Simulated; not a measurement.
# What r²SCAN and CCSD(T) cost for BPNH

BPNH (SMILES B1N=P1) has 4 atoms, and is taken here as neutral and with spin multiplicity 1. A run at the CCSD(T)/def2-TZVPP level (118 basis functions) needed 12 s, on 1 thread of an Intel Xeon at 2.5 GHz (Skylake/Cascade Lake).

Neighbour distances: P–N 1.69 Å, B–P 1.82 Å, B–N 1.41 Å, B–H 1.20 Å. Single points, computed with an electronic-structure code. Each run used 1 thread of an Intel Xeon at 2.5 GHz (Skylake/Cascade Lake).
- PBE0 (def2-TZVPD, 126 functions; also forces): 5.4 s; energy −421.32086 hartree, HOMO–LUMO gap 3.75 eV, dipole 1.75 D
- CCSD(T) (def2-TZVPP, 118 functions; 7 frozen orbitals): 12 s; energy −420.91957 hartree, correlation energy −0.47149 hartree

No ratio is drawn from the two times, since the runs differ in settings.

Another geometry was used too. Neighbour distances: P–N 1.63 Å, B–P 1.82 Å, B–N 1.40 Å, B–H 1.15 Å. Single point, run with an electronic-structure code. Settings: def2-SVP (51 functions); no search from other starts. r²SCAN-D4 took 2.2 s on 1 thread of an Intel Xeon at 2.5 GHz (Skylake/Cascade Lake). Result: energy −421.26015 hartree.

The CCSD(T)/def2-TZVPP run was launched with `dft run input.yaml --threads 1 --pin off --max-ram 2610MiB --events-out events.jsonl --progress --plain --runs-dir runs`.

Times are wall-clock times, each measured once on a shared host, where other jobs can slow it. The program was a development build of December 2026, and later builds may differ in speed. Unless noted, its times include a search for a lower state from other starts. Results belong to these settings; their convergence is not shown here.
